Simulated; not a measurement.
# C3HN: results and run times by method

C3HN (SMILES [C-]#[N+][C]=[CH-]) has 5 atoms, and is taken here with a charge of −1 and with spin multiplicity 2. A run at the CCSD(T)/def2-SVPD level (88 basis functions) needed 13 s, on 2 threads of an Arm Neoverse V1. Every run below took under a minute.

Neighbour distances: C–N 1.21 to 1.33 Å, C–C 1.32 Å, C–H 1.11 Å. Single points, run with an electronic-structure code. Settings: unrestricted. Each run used 2 threads of an Arm Neoverse V1.

| Method | Basis | Energy (hartree) | Correlation energy (hartree) | Wall time | Notes |
| --- | --- | --- | --- | --- | --- |
| MP2 | def2-TZVPPD (165 functions) | −169.15985 | −0.61825 | 6.0 s | 4 frozen orbitals |
| CCSD(T) | def2-SVPD (88 functions) | −168.95191 | −0.60013 | 13 s | 4 frozen orbitals |

No cost ratio is given, since the runs differ in settings. ⟨S²⟩ of the unrestricted determinant reaches 1.12, against 0.75 for a pure spin state. The T1 diagnostic reaches 0.057, so coupled cluster is less dependable here than usual.

Another geometry was used too. Neighbour distances: C–N 1.22 to 1.29 Å, C–C 1.28 Å, C–H 1.09 Å. Single point, run with an electronic-structure code. Settings: def2-SVPD (88 functions); unrestricted; no search from other starts. r²SCAN-D4 took 2.0 s on 2 threads of an Arm Neoverse V1. Result: energy −169.31163 hartree.

The CCSD(T)/def2-SVPD run was launched with `dft run input.yaml --threads 2 --pin off --max-ram 4350MiB --events-out events.jsonl --progress --plain --runs-dir runs`.

Each time is the wall time of a single run on a shared host, where other jobs can slow it. The program was a development build of December 2026, and later builds may differ in speed. Unless noted, its times include a search for a lower state from other starts. Results belong to these settings; their convergence is not shown here.
